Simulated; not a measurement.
How long does CCSD(T) take for Si3NH4?

Si3NH4 (SMILES [Si]=N[SiH2][SiH2]) has 8 atoms, and is taken here as neutral and with spin multiplicity 2. A run at the CCSD(T)/def2-SVP level (88 basis functions) finished in 4.5 s, on 2 threads of an Intel Xeon 6975P-C (Granite Rapids).

Neighbour distances: Si–Si 2.35 Å, Si–N 1.58 to 1.73 Å, Si–H 1.49 to 1.50 Å. Single points, run with an electronic-structure code. Settings: unrestricted. Hardware for each run: 2 threads of an Intel Xeon 6975P-C (Granite Rapids).

Method   Basis                       Energy (hartree)  Correlation energy (hartree)  Dipole (D)  Wall time  Notes
PBE0     def2-TZVPD (202 functions)  −925.21089        –                             1.75        5.4 s      also forces
MP2      def2-TZVPP (213 functions)  −924.12550        −0.52150                      –           11 s       16 frozen orbitals
CCSD(T)  def2-SVP (88 functions)     −923.71468        −0.48695                      –           4.5 s      16 frozen orbitals

No ratio to PBE0/def2-TZVPD is drawn for MP2/def2-TZVPP or CCSD(T)/def2-SVP, since the runs differ in settings.

Another geometry was used too. Neighbour distances: Si–Si 2.28 Å, Si–N 1.60 to 1.70 Å, Si–H 1.47 to 1.48 Å. Single point, computed with an electronic-structure code. Settings: def2-SVP (88 functions); unrestricted; no search from other starts. r²SCAN-D4 took 1.4 s on 2 threads of an Intel Xeon 6975P-C (Granite Rapids). Result: energy −925.16271 hartree.

The CCSD(T)/def2-SVP run was launched with:
    dft run input.yaml --threads 2 --pin off --max-ram 4350MiB --events-out events.jsonl --progress --plain --runs-dir runs

Each time is the wall time of a single run on a host shared with other jobs, which makes it rough. The program was a development build of December 2026, and later builds may differ in speed. Unless noted, its times include a search for a lower state from other starts. The results hold for the settings shown, and need not be converged.
